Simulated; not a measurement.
# Timings for C6H8: LDA, CCSD(T) and more

C6H8 (SMILES CC1C=CC=C1) has 14 atoms, and is taken here as neutral and with spin multiplicity 1. A run at the CCSD(T)/def2-TZVPP level (298 basis functions) needed 19 min, on 4 threads of an AMD EPYC.

Neighbour distances: C–C 1.34 to 1.53 Å, C–H 1.08 to 1.10 Å. Single points, run with an electronic-structure code. Each one ran with 4 threads of an AMD EPYC.

| Method | Basis | Energy (hartree) | Correlation energy (hartree) | HOMO–LUMO gap (eV) | Dipole (D) | Wall time | Notes |
| --- | --- | --- | --- | --- | --- | --- | --- |
| LDA | def2-TZVPP (298 functions) | −231.31389 | – | 3.80 | – | 4.3 s |  |
| BLYP-D4 | def2-TZVPP (298 functions) | −233.40669 | – | 3.77 | – | 6.5 s |  |
| B97M-V | def2-TZVPP (298 functions) | −233.51225 | – | 4.13 | – | 17 s |  |
| r²SCAN-D4 | def2-TZVPP (298 functions) | −233.35842 | – | 4.12 | 0.54 | 11 s | also forces |
| HSE06-D4 | def2-TZVPP (298 functions) | −233.20839 | – | 4.97 | – | 11 s |  |
| PBE0-D4 | def2-TZVPP (298 functions) | −233.22323 | – | 5.75 | – | 9.5 s |  |
| r²SCANh-D4 | def2-TZVPP (298 functions) | −233.34950 | – | 4.85 | – | 16 s |  |
| PBE-QIDH | def2-TZVPP (298 functions) | −233.17732 | – | – | – | 22 s | 6 frozen orbitals |
| MP2 | def2-QZVPP (582 functions) | −232.96240 | −1.03986 | – | – | 72 s | 6 frozen orbitals |
| RPA@PBE | def2-TZVPP (298 functions) | −233.45612 | −1.59706 | – | – | 13 s | 6 frozen orbitals |
| CCSD(T) | def2-TZVPP (298 functions) | −232.98057 | −1.06825 | – | – | 19 min | 6 frozen orbitals |

With matching settings and hardware, PBE-QIDH/def2-TZVPP took about 5.0 times as long as LDA/def2-TZVPP, RPA@PBE/def2-TZVPP about 3.1 times and CCSD(T)/def2-TZVPP about 270 times. No ratio to LDA/def2-TZVPP is drawn for r²SCAN-D4/def2-TZVPP or MP2/def2-QZVPP, since the runs differ in settings.

The CCSD(T)/def2-TZVPP run was launched with `dft run in.yaml --threads 4 --pin off --events-out ev --progress --plain --max-ram 10444MiB`.

Each time is the wall time of a single run on a host shared with other jobs, which makes it rough. The program was a development build of December 2026, and later builds may differ in speed. Unless noted, its times include a search for a lower state from other starts. The results hold for the settings shown, and need not be converged.
